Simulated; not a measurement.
How long does CCSD(T) take for BAsH2?

BAsH2 has 4 atoms, and is taken here as neutral and with spin multiplicity 3, which need not be its ground state. A run at the CCSD(T)/def2-QZVPP level (206 basis functions) needed 3.2 min, on 1 thread of an Intel Xeon 6975P-C (Granite Rapids). Every run below took under five minutes.

Neighbour distances: B–As 2.01 Å, As–H 1.50 Å. Single points, run with an electronic-structure code.

Method   Basis                       Energy (hartree)  Correlation energy (hartree)  Wall time  Hardware                                            Notes
BLYP     def2-QZVPP (206 functions)  −2261.81773       –                             16 s       1 thread, Intel Xeon 6975P-C (Granite Rapids)       unrestricted
PBE      def2-QZVPP (206 functions)  −2261.40516       –                             8.5 s      1 thread, Intel Xeon 6975P-C (Granite Rapids)       unrestricted
B97M-V   def2-QZVPP (206 functions)  −2261.37815       –                             28 s       1 thread, Intel Xeon 6975P-C (Granite Rapids)       unrestricted
r²SCAN   def2-QZVPP (206 functions)  −2261.76304       –                             12 s       1 thread, Intel Xeon 6975P-C (Granite Rapids)       unrestricted
HF       def2-QZVPP (206 functions)  −2259.93448       –                             14 s       1 thread, Intel Xeon 6975P-C (Granite Rapids)       unrestricted
B3LYP    def2-QZVPP (206 functions)  −2261.82752       –                             12 s       1 thread, Intel Xeon 6975P-C (Granite Rapids)       unrestricted
PBE0     def2-QZVPP (206 functions)  −2261.47269       –                             14 s       1 thread, Intel Xeon 6975P-C (Granite Rapids)       unrestricted
ωB97M-V  def2-QZVPP (206 functions)  −2261.62468       –                             49 s       1 thread, Intel Xeon 6975P-C (Granite Rapids)       unrestricted
B2PLYP   def2-QZVPP (206 functions)  −2261.33688       –                             23 s       1 thread, Intel Xeon 6975P-C (Granite Rapids)       15 frozen orbitals; unrestricted
CCSD(T)  def2-TZVPP (107 functions)  −2260.12298       −0.23926                      8.5 s      1 × NVIDIA H100 + 2 threads, AMD EPYC 7R13 (Zen 3)  15 frozen orbitals; restricted open-shell
CCSD(T)  def2-QZVPP (206 functions)  −2260.18134       −0.25134                      3.2 min    1 thread, Intel Xeon 6975P-C (Granite Rapids)       15 frozen orbitals; restricted open-shell

No ratio to PBE/def2-QZVPP is drawn for the higher levels, because of different hardware or settings or searches for a lower state.

The CCSD(T)/def2-QZVPP run was launched with:
    dft run in.yaml --threads 1 --pin off --events-out ev --progress --plain --max-ram 2393MiB

Each time is the wall time of a single run on a host shared with other jobs, which makes it rough. Other jobs may have used the GPU too. The times of the program are those of a development build of December 2026. Unless noted, its times include a search for a lower state from other starts. The results hold for the settings shown, and need not be converged.
